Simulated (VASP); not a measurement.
Timings for MoCu2: PBE and r²SCAN

The system is a periodic cell of composition MoCu2. A run at the r²SCAN level (6 atoms, 8×8×8 k mesh) needed 2.3 min in VASP, with 4 MPI ranks on an Intel Xeon Platinum 8488C (Sapphire Rapids).

Starting cell: 12 atoms, space group P1, edges of 4.861, 4.836 and 9.650 Å, angles of 58.5°, 60.7° and 59.6°, 13.24 Å³ per atom. Relaxation of cell and atoms, run with VASP 6.6.1. Settings: plane waves to 520 eV with PAW (Cu, Mo_sv); a 6×6×6 k mesh; no spin polarisation; symmetry off. PBE took 62 min with 8 MPI ranks on an Intel Xeon Platinum 8488C (Sapphire Rapids). Result: relaxed volume 13.03 Å³/atom, no gap.

Another cell: 6 atoms, space group Fd-3m, edges of 4.798 Å, angles of 60°, 13.02 Å³ per atom. Single point, computed with VASP 6.6.1. Settings: plane waves to 520 eV with PAW (Cu, Mo_sv); an 8×8×8 k mesh; no spin polarisation. r²SCAN took 2.3 min with 4 MPI ranks on an Intel Xeon Platinum 8488C (Sapphire Rapids). Result: no gap, pressure −5.4 GPa.

The r²SCAN run was launched with:
    mpirun -np 4 vasp_std > vasp.out

Each time is the wall time of a single run on a host shared with other jobs, which makes it rough. Results belong to these settings; their convergence is not shown here.
